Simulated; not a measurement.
# Timings for CH3OTe: PBE, CCSD(T) and more

CH3OTe has 6 atoms, and is taken here with a charge of −1 and with spin multiplicity 1. A run at the CCSD(T)/def2-TZVPPD level (187 basis functions) finished in 47 s, on 2 threads of an Intel Xeon 6975P-C (Granite Rapids). Every run below took under a minute.

Neighbour distances include: Te–O 2.19 Å, C–Te 1.95 Å, Te–H 1.72 Å, O–H 0.96 Å. Single points, run with an electronic-structure code. Settings: def2-TZVPPD (187 functions); core potential. Hardware for each run: 2 threads of an Intel Xeon 6975P-C (Granite Rapids).

| Method | Energy (hartree) | Correlation energy (hartree) | HOMO–LUMO gap (eV) | Wall time | Notes |
| --- | --- | --- | --- | --- | --- |
| PBE-D4 | −382.98754 | – | – | 2.1 s |  |
| r²SCAN-D4 | −383.15583 | – | – | 3.4 s |  |
| B3LYP-D4 | −383.21232 | – | – | 3.1 s |  |
| PBE0-D4 | −382.98892 | – | 4.00 | 2.4 s |  |
| ωB97M-V | −383.02616 | – | – | 7.5 s |  |
| CCSD(T) | −382.32017 | −0.95468 | – | 47 s | 6 frozen orbitals |

On like hardware and at like settings, r²SCAN-D4 took about 1.7 times as long as PBE-D4, ωB97M-V about 3.7 times and CCSD(T) about 23 times.

The CCSD(T) run was launched with `dft run in.yaml --threads 2 --pin off --events-out ev --progress --plain --max-ram 4352MiB`.

Each time is the wall time of a single run on a host shared with other jobs, which makes it rough. The times of the program are those of a development build of December 2026. Unless noted, its times include a search for a lower state from other starts. The results hold for the settings shown, and need not be converged.
